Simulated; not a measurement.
# C2H3F3Si: results and run times by method

C2H3F3Si (SMILES C=C(F)[SiH](F)F) has 9 atoms, and is taken here as neutral and with spin multiplicity 1. A run at the CCSD(T)/def2-SVP level (103 basis functions) took 11 s, on 2 threads of an Arm Neoverse V2. Every run below took under a minute.

Neighbour distances include: Si–F 1.61 Å, Si–C 1.87 Å, C–F 1.34 Å, C–C 1.33 Å. Single points, run with an electronic-structure code. Each one ran with 2 threads of an Arm Neoverse V2.
- MP2 (def2-TZVPP, 239 functions; 10 frozen orbitals): 5.7 s; energy −666.19844 hartree, correlation energy −1.17559 hartree
- CCSD(T) (def2-SVP, 103 functions; 10 frozen orbitals): 11 s; energy −665.39457 hartree, correlation energy −0.95779 hartree

No ratio is drawn from the two times, since the runs differ in settings.

Another geometry was used too. Neighbour distances include: Si–F 1.60 Å, Si–C 1.89 Å, C–F 1.36 Å, C–C 1.32 Å. Single point, computed with an electronic-structure code. Settings: def2-SVP (103 functions); no search from other starts. r²SCAN-D4 took 1.6 s on 2 threads of an Arm Neoverse V2. Result: energy −666.54508 hartree, HOMO–LUMO gap 5.47 eV.

The CCSD(T)/def2-SVP run was launched with `dft run input.yaml --threads 2 --pin off --max-ram 5220MiB --events-out events.jsonl --progress --plain --runs-dir runs`.

Times are wall-clock times, each measured once on a shared host, where other jobs can slow it. The times of the program are those of a development build of December 2026. Unless noted, its times include a search for a lower state from other starts. Results belong to these settings; their convergence is not shown here.
